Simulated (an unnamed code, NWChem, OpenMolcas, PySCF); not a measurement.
# The cost of calculations on CSSe

CSSe (SMILES S=C=[Se]) has 3 atoms, and is taken here as neutral and with spin multiplicity 1. A run at the CCSD(T)/cc-pVTZ level (107 basis functions) took 12 s in the unnamed code, on 1 thread of an Arm Neoverse V2.

Neighbour distances: C–Se 1.69 Å, C–S 1.54 Å. Single points, computed with the unnamed code. Hardware for each run: 1 thread of an Arm Neoverse V2.

| Method | Basis | Energy (hartree) | Correlation energy (hartree) | HOMO–LUMO gap (eV) | Wall time | Notes |
| --- | --- | --- | --- | --- | --- | --- |
| BLYP | cc-pVTZ (107 functions) | −2837.95721 | – | 3.63 | 5.1 s |  |
| PBE | cc-pVTZ (107 functions) | −2837.34946 | – | 3.67 | 5.1 s |  |
| r²SCAN | cc-pVTZ (107 functions) | −2837.86242 | – | 4.01 | 11 s |  |
| HF | cc-pVTZ (107 functions) | −2835.29538 | – | 10.80 | 2.9 s |  |
| B3LYP | cc-pVTZ (107 functions) | −2837.97015 | – | 5.02 | 7.2 s |  |
| PBE0 | cc-pVTZ (107 functions) | −2837.44666 | – | 5.41 | 7.5 s |  |
| ωB97M-V | cc-pVTZ (107 functions) | −2837.74780 | – | 9.32 | 49 s |  |
| PBE-QIDH | cc-pVTZ (107 functions) | −2837.01652 | – | – | 12 s | 15 frozen orbitals |
| MP2 | cc-pVTZ (107 functions) | −2835.83899 | −0.54361 | – | 3.6 s | 15 frozen orbitals |
| RPA@PBE | cc-pVTZ (107 functions) | −2836.09835 | −0.84163 | – | 10 s | 15 frozen orbitals |
| CCSD(T) | cc-pVTZ (107 functions) | −2835.87921 | −0.58382 | – | 12 s | 15 frozen orbitals |
| CCSDT | STO-3G (32 functions) | −2804.27972 | −0.17283 | – | 0.78 s | 15 frozen orbitals |
| CCSDT(Q) | STO-3G (32 functions) | −2804.28081 | −0.17391 | – | 1.2 s | 15 frozen orbitals |
| CCSDTQ | STO-3G (32 functions) | −2804.28093 | −0.17403 | – | 44 s | 15 frozen orbitals |
| full CI | STO-3G (32 functions) | −2804.28092 | – | – | 8.7 s | 15 frozen orbitals |

On like hardware and at like settings, ωB97M-V/cc-pVTZ took about 9.6 times as long as PBE/cc-pVTZ, PBE-QIDH/cc-pVTZ about 2.4 times and RPA@PBE/cc-pVTZ about 2.0 times. No ratio to PBE/cc-pVTZ is drawn for some of the others, since the runs differ in settings. MP2/cc-pVTZ gives 93 % of the correlation energy of CCSD(T)/cc-pVTZ.

The geometry is the same as above. Single points, computed with PySCF 2.14.0. Each run used 1 thread of an Arm Neoverse V1.

| Method | Basis | Energy (hartree) | Correlation energy (hartree) | HOMO–LUMO gap (eV) | Dipole (D) | Notes |
| --- | --- | --- | --- | --- | --- | --- |
| PBE | cc-pVTZ (107 functions) | −2837.34946 | – | 3.67 | 0.07 |  |
| r²SCAN | cc-pVTZ (107 functions) | −2837.86242 | – | 4.01 | 0.01 |  |
| PBE0 | cc-pVTZ (107 functions) | −2837.44666 | – | 5.41 | 0.00 |  |
| B2PLYP | cc-pVTZ (107 functions) | −2837.37350 | – | – | – | 15 frozen orbitals |
| G₀W₀@B3LYP | 6-31G* (64 functions) | – | – | 9.56 | – |  |
| CCSD(T) | cc-pVTZ (107 functions) | −2835.87921 | −0.58382 | – | – | 15 frozen orbitals |

The GW gap is that between quasiparticle levels.

The geometry is the same as above. Single points, computed with OpenMolcas 26.06. Settings: cc-pVTZ (107 functions). Hardware for each run: 1 thread of an Arm Neoverse V1.

| Method | Energy (hartree) | Correlation energy (hartree) | HOMO–LUMO gap (eV) | Dipole (D) | Notes |
| --- | --- | --- | --- | --- | --- |
| PBE | −2837.34945 | – | 3.67 | 0.07 | also forces |
| r²SCAN | −2837.86226 | – | 4.01 | 0.01 | also forces |
| HF | −2835.29538 | – | 10.80 | 0.29 | also forces |
| PBE0 | −2837.44666 | – | 5.41 | 0.00 | also forces |
| B2PLYP | −2837.37350 | – | – | – | 15 frozen orbitals |
| MP2 | −2835.83899 | −0.54361 | – | – | 15 frozen orbitals |
| CCSD(T) | −2835.87921 | −0.58382 | – | – | 15 frozen orbitals; Cholesky decomposition |

The geometry is the same as above. Single points, computed with NWChem 7.3.0.

| Method | Basis | Energy (hartree) | Correlation energy (hartree) | HOMO–LUMO gap (eV) | Dipole (D) | Hardware | Notes |
| --- | --- | --- | --- | --- | --- | --- | --- |
| PBE | cc-pVTZ (107 functions) | −2837.34946 | – | 3.67 | 0.07 | 1 thread, Intel Xeon 6975P-C (Granite Rapids) | also forces |
| r²SCAN | cc-pVTZ (107 functions) | −2837.86243 | – | 4.01 | 0.00 | 1 thread, Intel Xeon 6975P-C (Granite Rapids) | also forces |
| M06-2X | def2-TZVP (116 functions) | −2837.85962 | – | – | 0.13 | 1 thread, Intel Xeon 6975P-C (Granite Rapids) | density fitting with weigend coulomb fitting |
| MP2 | cc-pVTZ (107 functions) | −2835.83899 | −0.54361 | – | – | 1 thread, Intel Xeon Platinum 8375C (Ice Lake) | 15 frozen orbitals; also forces |
| CCSD(T) | cc-pVTZ (107 functions) | −2835.87921 | −0.58382 | – | – | 1 thread, Intel Xeon 6975P-C (Granite Rapids) | 15 frozen orbitals |

At the same numerical settings on the same kind of machine, r²SCAN/cc-pVTZ took about as long as PBE/cc-pVTZ. No ratio to PBE/cc-pVTZ is drawn for M06-2X/def2-TZVP, MP2/cc-pVTZ or CCSD(T)/cc-pVTZ, since the runs differ in hardware or settings. MP2/cc-pVTZ gives 93 % of the correlation energy of CCSD(T)/cc-pVTZ.

The CCSD(T)/cc-pVTZ (unnamed code) run was launched with `dft run molecule.yaml --threads 1 --pin off --max-ram 3480MiB --events-out events.jsonl --progress --plain --runs-dir runs`.

Times are wall-clock times, each measured once on a shared host, where other jobs can slow it. The times of the unnamed code are those of a development build of December 2026. Unless noted, its times include a search for a lower state from other starts. Results belong to these settings; their convergence is not shown here.
